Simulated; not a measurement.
# The cost of calculations on CBN

CBN has 3 atoms, and is taken here as neutral and with spin multiplicity 3, which need not be its ground state. A run at the CCSD(T)/def2-QZVPP level (171 basis functions) needed 29 s, on 4 threads of an Arm Neoverse V1. Every run below took under a minute.

Neighbour distances: C–N 1.18 Å, B–N 1.42 Å. Single points, run with an electronic-structure code. Settings: unrestricted.

| Method | Basis | Energy (hartree) | Correlation energy (hartree) | Wall time | Hardware | Notes |
| --- | --- | --- | --- | --- | --- | --- |
| BLYP | def2-QZVPP (171 functions) | −117.53182 | – | 7.5 s | 1 thread, Arm Neoverse V1 |  |
| PBE | def2-QZVPP (171 functions) | −117.40368 | – | 7.5 s | 1 thread, Arm Neoverse V1 |  |
| B97M-V | def2-QZVPP (171 functions) | −117.55642 | – | 31 s | 1 thread, Arm Neoverse V1 |  |
| r²SCAN | def2-QZVPP (171 functions) | −117.49127 | – | 14 s | 1 thread, Arm Neoverse V1 |  |
| HF | def2-QZVPP (171 functions) | −116.90759 | – | 3.2 s | 1 thread, Arm Neoverse V1 |  |
| B3LYP | def2-QZVPP (171 functions) | −117.55853 | – | 4.2 s | 1 thread, Arm Neoverse V1 |  |
| PBE0 | def2-QZVPP (171 functions) | −117.40614 | – | 4.5 s | 1 thread, Arm Neoverse V1 |  |
| ωB97M-V | def2-QZVPP (171 functions) | −117.51417 | – | 13 s | 1 thread, Arm Neoverse V1 |  |
| B2PLYP | def2-QZVPP (171 functions) | −117.46359 | – | 11 s | 1 thread, Arm Neoverse V1 | 3 frozen orbitals |
| RPA@PBE | cc-pVDZ (42 functions) | −117.32501 | −0.48523 | 1.8 s | 1 thread, AMD EPYC 7R13 (Zen 3) | 3 frozen orbitals |
| CCSD(T) | def2-QZVPP (171 functions) | −117.31548 | −0.40789 | 29 s | 4 threads, Arm Neoverse V1 | 3 frozen orbitals |
| CCSDT(Q) | cc-pVDZ (42 functions) | −117.19190 | −0.32174 | 20 s | 1 × NVIDIA H100 + 2 threads, AMD EPYC 7R13 (Zen 3) | 3 frozen orbitals |

No ratio to PBE/def2-QZVPP is drawn for the higher levels, because of different hardware or settings or searches for a lower state.

The CCSD(T)/def2-QZVPP run was launched with `dft run in.yaml --threads 4 --pin off --events-out ev --progress --plain --max-ram 9574MiB`.

Each time is the wall time of a single run on a host shared with other jobs, which makes it rough. Other jobs may have used the GPU too. The program was a development build of December 2026, and later builds may differ in speed. Unless noted, its times include a search for a lower state from other starts. The results hold for the settings shown, and need not be converged.
